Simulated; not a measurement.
# What PBE and CCSD(T) cost for B2SiH5

B2SiH5 has 8 atoms, and is taken here as neutral and with spin multiplicity 2. A run at the CCSD(T)/def2-TZVPP level (174 basis functions) took 50 s, on 2 threads of an Arm Neoverse V2. Every run below took under a minute.

Neighbour distances: B–Si 1.93 Å, B–B 1.63 Å, Si–H 1.48 Å, B–H 1.20 Å. Single points, computed with an electronic-structure code. Settings: def2-TZVPP (174 functions); unrestricted. Hardware for each run: 2 threads of an Arm Neoverse V2.
- PBE-D4: 2.1 s; energy −341.87247 hartree
- r²SCAN-D4: 4.6 s; energy −342.05211 hartree
- B3LYP-D4: 2.6 s; energy −342.16189 hartree
- PBE0-D4: 2.6 s; energy −341.91836 hartree
- ωB97M-V: 8.5 s; energy −342.04687 hartree
- CCSD(T) (7 frozen orbitals): 50 s; energy −341.51670 hartree, correlation energy −0.37075 hartree

No ratio to PBE-D4 is drawn for the higher levels, because of different settings or searches for a lower state.

The CCSD(T) run was launched with `dft run in.yaml --threads 2 --pin off --events-out ev --progress --plain --max-ram 4352MiB`.

Each time is the wall time of a single run on a shared host, where other jobs can slow it. The times of the program are those of a development build of December 2026. Unless noted, its times include a search for a lower state from other starts. Results belong to these settings; their convergence is not shown here.
